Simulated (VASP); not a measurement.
# The cost of calculations on Cd4Se3

The system is a crystal of composition Cd4Se3. A run at the r²SCAN level (7 atoms, 6×6×6 k mesh) needed 8.0 min in VASP, with 1 MPI rank on an Intel Xeon. Every run below took under ten minutes.

Cell: 7 atoms, space group P-43m, edges of 5.793 Å, angles of 90°, 27.77 Å³ per atom. Single points with forces and stress, computed with VASP 6.6.1. Settings: a 6×6×6 k mesh; no spin polarisation.
- PBE (plane waves to 520 eV with PAW (Cd, Se)): 2.4 min with 1 MPI rank on an AMD EPYC (Zen 5); gap 0.31 eV, pressure 0.3 GPa, largest force 0.030 eV/Å
- r²SCAN (plane waves to 550 eV with PAW (Cd, Se); also fields on a grid): 8.0 min with 1 MPI rank on an Intel Xeon; gap 0.59 eV, pressure −1.4 GPa, largest force 0.027 eV/Å

No cost ratio is given, since the runs differ in hardware and settings. The time of r²SCAN includes a first step with PBE, which took 2.4 min.

Each step of the r²SCAN run was launched with `mpirun -np 1 vasp_std > vasp.out`.

Times are wall-clock times, each measured once on a host shared with other jobs, which makes it rough. Gaps are read on the k mesh, which can miss the band edges. The results hold for the settings shown, and need not be converged.
